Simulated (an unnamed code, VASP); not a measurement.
# What HSE06 cost for AcF2

The system is a crystal of composition AcF2. A run at the HSE06 level (3 atoms, 6×6×6 k mesh) finished in 32 min in VASP, with 4 MPI ranks on an Intel Xeon Platinum 8375C (Ice Lake).

Cell: 3 atoms, space group Fm-3m, edges of 4.334 Å, angles of 60°, 19.19 Å³ per atom. Single point, computed with VASP 6.6.1. Settings: plane waves to 520 eV with PAW (Ac, F); a 6×6×6 k mesh; no spin polarisation. HSE06 took 32 min with 4 MPI ranks on an Intel Xeon Platinum 8375C (Ice Lake). Result: no gap, pressure −2.2 GPa.

The time of HSE06 includes a first step with PBE, which took 6.0 s.

Another cell: 3 atoms, space group Fm-3m, edges of 4.257 Å, angles of 60°, 18.18 Å³ per atom. Single point with forces and stress, computed with the unnamed code. Settings: plane waves to 600 eV with PAW; a 10×10×10 k mesh; no spin polarisation; PBEsol. Result: no gap, pressure 0.0 GPa.

Each step of the HSE06 run was launched with `mpirun -np 4 vasp_std > vasp.out`.

Times are wall-clock times, each measured once on a shared host, where other jobs can slow it. Results belong to these settings; their convergence is not shown here.
